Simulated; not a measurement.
# How long does CCSD(T) take for CClOSi?

CClOSi has 4 atoms, and is taken here with a charge of +1 and with spin multiplicity 1. A run at the CCSD(T)/def2-TZVPP level (146 basis functions) took 20 s, on 1 thread of an Arm Neoverse V2.

Neighbour distances: Si–Cl 2.01 Å, C–O 1.12 Å. No bond of normal length joins CO and SiCl, which come within 2.38 Å. Single points, computed with an electronic-structure code. Hardware for each run: 1 thread of an Arm Neoverse V2.

| Method | Basis | Energy (hartree) | Correlation energy (hartree) | HOMO–LUMO gap (eV) | Wall time | Notes |
| --- | --- | --- | --- | --- | --- | --- |
| PBE0 | def2-TZVPD (166 functions) | −862.39220 | – | 5.40 | 4.8 s | also forces |
| CCSD(T) | def2-TZVPP (146 functions) | −861.65771 | −0.68190 | – | 20 s | 12 frozen orbitals |

No cost ratio is given, since the runs differ in settings.

Another geometry was used too. Neighbour distances: Si–Cl 1.93 Å, C–O 1.12 Å. No bond of normal length joins CO and SiCl, which come within 2.40 Å. Single point, computed with an electronic-structure code. Settings: def2-SVP (64 functions); no search from other starts. r²SCAN-D4 took 1.1 s on 1 thread of an Arm Neoverse V2. Result: energy −862.25909 hartree.

The CCSD(T)/def2-TZVPP run was launched with `dft run input.yaml --threads 1 --pin off --max-ram 2610MiB --events-out events.jsonl --progress --plain --runs-dir runs`.

Times are wall-clock times, each measured once on a host shared with other jobs, which makes it rough. The program was a development build of December 2026, and later builds may differ in speed. Unless noted, its times include a search for a lower state from other starts. The results hold for the settings shown, and need not be converged.
